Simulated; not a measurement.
# How long does RPA@PBE take for C2H3BFNO?

C2H3BFNO has 9 atoms, and is taken here with a charge of +1 and with spin multiplicity 2. A run at the RPA@PBE/x2c-TZVPall level (204 basis functions) needed 83 s, on 1 thread of an Arm Neoverse N1. Every run below took under five minutes.

Neighbour distances include: C–F 1.38 Å, C–O 1.46 Å, C–N 1.23 to 1.41 Å, B–O 1.35 Å. Single point, run with an electronic-structure code. Settings: x2c-TZVPall (204 functions); unrestricted. RPA@PBE (6 frozen orbitals) took 83 s on 1 thread of an Arm Neoverse N1. Result: energy −332.43383 hartree, correlation energy −1.66735 hartree.

Neighbour distances include: C–F 1.38 Å, C–O 1.46 Å, C–N 1.23 to 1.41 Å, B–O 1.35 Å. Single point with forces, computed with an electronic-structure code. Settings: cc-pVTZ-DK (222 functions); unrestricted. MP2 (6 frozen orbitals) took 9.0 s on 4 threads of an AMD EPYC 9R45 (Zen 5). Result: energy −331.89264 hartree, correlation energy −1.04151 hartree.

The RPA@PBE/x2c-TZVPall run was launched with `dft run input.yaml --threads 1 --pin off --max-ram 2610MiB --events-out events.jsonl --progress --plain --runs-dir runs`.

Each time is the wall time of a single run on a shared host, where other jobs can slow it. The program was a development build of December 2026, and later builds may differ in speed. Unless noted, its times include a search for a lower state from other starts. Results belong to these settings; their convergence is not shown here.
